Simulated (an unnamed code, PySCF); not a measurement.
# Timings for GeH4: PBE, CCSD(T) and more

GeH4 has 5 atoms, and is taken here with a charge of +1 and with spin multiplicity 2. A run at the CCSD(T)/def2-TZVPP level (104 basis functions) finished in 17 s in the unnamed code, on 1 thread of an Arm Neoverse V2.

Neighbour distances: Ge–H 1.54 Å. No bond of normal length joins GeH2, H and H, which come within 0.80 Å. Single points, computed with the unnamed code. Settings: def2-TZVPP (104 functions); unrestricted. Each one ran with 1 thread of an Arm Neoverse V2.

| Method | Energy (hartree) | Correlation energy (hartree) | Wall time | Notes |
| --- | --- | --- | --- | --- |
| PBE | −2078.68155 | – | 1.7 s |  |
| SVWN5 | −2075.80263 | – | 1.0 s |  |
| r²SCAN | −2078.99235 | – | 4.2 s |  |
| HF | −2077.32760 | – | 0.82 s |  |
| B3LYP | −2079.06006 | – | 2.2 s |  |
| PBE0-D4 | −2078.73922 | – | 2.3 s |  |
| ωB97M-V | −2078.87042 | – | 8.1 s |  |
| B2PLYP | −2078.62988 | – | 3.3 s | 9 frozen orbitals |
| MP2 | −2077.57418 | −0.24656 | 1.0 s | 9 frozen orbitals |
| RPA@PBE | −2077.73893 | −0.44243 | 2.5 s | 9 frozen orbitals |
| CCSD(T) | −2077.60035 | −0.27273 | 17 s | 9 frozen orbitals |

No ratio to PBE is drawn for the higher levels, because of different settings or searches for a lower state. MP2 gives 90 % of the correlation energy of CCSD(T).

Another geometry was used too. Neighbour distances: Ge–H 1.54 Å. No bond of normal length joins GeH2, H and H, which come within 0.78 Å. Single points, computed with PySCF 2.14.0. Settings: def2-TZVPP (104 functions); unrestricted; density fitting.

| Method | Energy (hartree) | Correlation energy (hartree) | Notes |
| --- | --- | --- | --- |
| PBE-D4 | −2078.68276 | – |  |
| r²SCAN-D4 | −2078.99269 | – |  |
| PBE0-D4 | −2078.73938 | – |  |
| PBE-QIDH | −2078.35702 | – | 14 frozen orbitals |
| MP2 | −2077.57443 | −0.24614 | 9 frozen orbitals |
| CCSD(T) | −2077.60067 | −0.27238 | 9 frozen orbitals |

MP2 gives 90 % of the correlation energy of CCSD(T).

The CCSD(T) (unnamed code) run was launched with `dft run run.yaml --threads 1 --pin off --max-ram 3480MiB --events-out events.jsonl --progress --plain --runs-dir runs`.

Times are wall-clock times, each measured once on a shared host, where other jobs can slow it. The unnamed code was a development build of December 2026, and later builds may differ in speed. Unless noted, its times include a search for a lower state from other starts. Results belong to these settings; their convergence is not shown here.
